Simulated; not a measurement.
# How long does HSE06 take for CrZn16Si15P32?

The system is a supercell of composition CrZn16Si15P32 with a charge of −1 per cell. A run at the HSE06 level (64 atoms, 1×1×1 shifted k mesh) needed 34 s, on one NVIDIA GB200 GPU and 8 threads of an Arm Neoverse V2.

Cell: 64 atoms, edges of 10.705, 10.705 and 10.445 Å, angles of 90°, 18.70 Å³ per atom. Single point with forces, populations and analysis of states, run with an electronic-structure code. Settings: plane waves to 420 eV with PAW; a 1×1×1 shifted k mesh; spin-polarised; symmetry off. HSE06 took 34 s on one NVIDIA GB200 GPU and 8 threads of an Arm Neoverse V2. Result: largest force 0.662 eV/Å.

At one k point in this cell, the results of HSE06 may be off. The forces show that the atoms are well away from equilibrium.

Starting cell: 64 atoms, edges of 10.705, 10.705 and 10.445 Å, angles of 90°, 18.70 Å³ per atom. Its atoms' positions may differ from those above. Relaxation of the atoms, run with an electronic-structure code. Further output: populations. Settings: plane waves to 420 eV with PAW; a 1×1×1 shifted k mesh; spin-polarised; symmetry off. PBEsol took 6.9 s on one NVIDIA GB200 GPU and 8 threads of an Arm Neoverse V2. Result: gap 0.45 eV, net moment 3.00 μB.

The HSE06 run was launched with `dft run in.yaml --threads 8 --pin off --max-ram 118750MiB --runs-dir r --events-out ev --progress --plain --backend cuda --devices 0, --max-vram 170GiB`.

Each time is the wall time of a single run on a host shared with other jobs, which makes it rough. Other jobs may have used the GPU too. The program was a development build of December 2026, and later builds may differ in speed. With spin, its times can include a search for a lower state. Gaps lie between the cell's highest filled and lowest empty level on the k mesh. The results hold for the settings shown, and need not be converged.
